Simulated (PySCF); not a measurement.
# C3H11N2: results and run times by method

C3H11N2 (SMILES CN(C)C[NH3+]) has 16 atoms, and is taken here with a charge of +1 and with spin multiplicity 1. A run at the ωB97X-D3(BJ)/ma-def2-SVP level (145 basis functions) finished in 7.9 s in PySCF, on 1 thread of an Intel Xeon Platinum 8488C (Sapphire Rapids).

Neighbour distances: C–N 1.36 to 1.66 Å, N–H 1.03 Å, C–H 1.10 to 1.11 Å. Single points, computed with PySCF 2.14.0 (with in-house routines). Settings: density fitting. Hardware for each run: 1 thread of an Intel Xeon Platinum 8488C (Sapphire Rapids).

| Method | Basis | Energy (hartree) | HOMO–LUMO gap (eV) | Wall time | Notes |
| --- | --- | --- | --- | --- | --- |
| LDA | cc-pVDZ (125 functions) | −228.14578 | 4.77 | 7.7 s |  |
| ωB97X-D3(BJ) | ma-def2-SVP (145 functions) | −230.23524 | 10.94 | 7.9 s | continuum solvent, dichloromethane |

No ratio is drawn from the two times, since the runs differ in settings.

Each time is the wall time of a single run on a host shared with other jobs, which makes it rough. The results hold for the settings shown, and need not be converged.
